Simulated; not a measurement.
# CMg at 10 levels of theory: results, times and hardware

CMg has 2 atoms, and is taken here as neutral and with spin multiplicity 1. A run at the CCSD(T)/def2-QZVPP level (120 basis functions) needed 20 s, on 1 thread of an Arm Neoverse V2. Every run below took under five minutes.

Neighbour distances: Mg–C 2.09 Å. Single points, run with an electronic-structure code. Settings: def2-QZVPP (120 functions). Hardware for each run: 1 thread of an Arm Neoverse V2.

| Method | Energy (hartree) | Correlation energy (hartree) | Wall time | Notes |
| --- | --- | --- | --- | --- |
| BLYP | −237.98194 | – | 18 s | unrestricted |
| PBE | −237.80256 | – | 26 s | unrestricted |
| B97M-V | −237.92562 | – | 75 s | unrestricted |
| r²SCAN | −237.92890 | – | 38 s | unrestricted |
| HF | −237.32457 | – | 14 s | unrestricted |
| B3LYP | −237.99804 | – | 24 s | unrestricted |
| PBE0 | −237.81842 | – | 18 s | unrestricted |
| ωB97M-V | −237.93411 | – | 53 s | unrestricted |
| B2PLYP | −237.82265 | – | 25 s | 6 frozen orbitals; unrestricted |
| CCSD(T) | −237.43933 | −0.21308 | 20 s | 6 frozen orbitals |

No ratio to PBE is drawn for the higher levels, because of different settings or searches for a lower state. ⟨S²⟩ of the unrestricted determinant reaches 1.90, against 0.00 for a pure spin state. The T1 diagnostic reaches 0.067, so coupled cluster is less dependable here than usual.

The CCSD(T) run was launched with `dft run in.yaml --threads 1 --pin off --events-out ev --progress --plain --max-ram 2393MiB`.

Times are wall-clock times, each measured once on a host shared with other jobs, which makes it rough. The program was a development build of December 2026, and later builds may differ in speed. Unless noted, its times include a search for a lower state from other starts. The results hold for the settings shown, and need not be converged.
